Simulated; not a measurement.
# Timings for Ga48GeN47: PBE, HSE06 and more

The system is a supercell of composition Ga48GeN47. A run at the HSE06 level (96 atoms, 1×1×1 shifted k mesh) finished in 89 s, on one NVIDIA H100 GPU and 4 threads of an AMD EPYC 7R13 (Zen 3), building on an earlier run. Every run below took under five minutes.

Cell: 96 atoms, edges of 11.150, 11.150 and 10.487 Å, angles of 90°, 90° and 120°, 11.76 Å³ per atom. Single points with forces, computed with an electronic-structure code. Settings: a 1×1×1 shifted k mesh; spin-polarised; total moment held. Each run used one NVIDIA H100 GPU and 4 threads of an AMD EPYC 7R13 (Zen 3).
- PBE (plane waves to 420 eV with PAW (an earlier set); started from an earlier run): 2.8 s; gap 0.33 eV, largest force 0.030 eV/Å, net moment 1.00 μB
- r²SCAN (plane waves to 500 eV with PAW (an earlier set)): 5.0 s; gap 0.58 eV, largest force 0.095 eV/Å, net moment 1.00 μB
- HSE06 (plane waves to 420 eV with PAW (an earlier set); started from an earlier run; also populations, field gradients and analysis of states): 89 s; gap 1.10 eV, largest force 0.220 eV/Å, net moment 1.00 μB

No ratio to PBE is drawn for r²SCAN or HSE06, since the runs differ in settings. From PBE to HSE06 the gap goes from 0.33 to 1.10 eV.

Times are wall-clock times, each measured once on a host shared with other jobs, which makes it rough. Other jobs may have used the GPU too. The program was a development build of December 2026, and later builds may differ in speed. With spin, its times can include a search for a lower state. Gaps lie between the cell's highest filled and lowest empty level on the k mesh. Results belong to these settings; their convergence is not shown here.
